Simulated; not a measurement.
# SnSi2H3F: results and run times by method

SnSi2H3F (SMILES F[Si][SnH]=[SiH2]) has 7 atoms, and is taken here as neutral and with spin multiplicity 1. A run at the r²SCAN-D4/def2-SVP level (91 basis functions) finished in 1.6 s, on 1 thread of an Intel Xeon 6975P-C (Granite Rapids). Every run below took under ten seconds.

Neighbour distances: Sn–Si 2.50 to 2.66 Å, Si–F 1.66 Å, Sn–H 1.81 Å, Si–H 1.47 Å. Single points, run with an electronic-structure code. Hardware for each run: 1 thread of an Intel Xeon 6975P-C (Granite Rapids).
- r²SCAN-D4 (def2-SVP, 91 functions; no search from other starts; core potential): 1.6 s; energy −894.60910 hartree, HOMO–LUMO gap 1.42 eV
- HF (STO-3G, 53 functions): 0.70 s; energy −6634.15592 hartree

No cost ratio is given, since the runs differ in settings.

The r²SCAN-D4/def2-SVP run was launched with `dft run input.yaml --threads 1 --pin off --max-ram 2610MiB --events-out events.jsonl --progress --plain --runs-dir runs`.

Times are wall-clock times, each measured once on a shared host, where other jobs can slow it. The program was a development build of December 2026, and later builds may differ in speed. Unless noted, its times include a search for a lower state from other starts. Results belong to these settings; their convergence is not shown here.
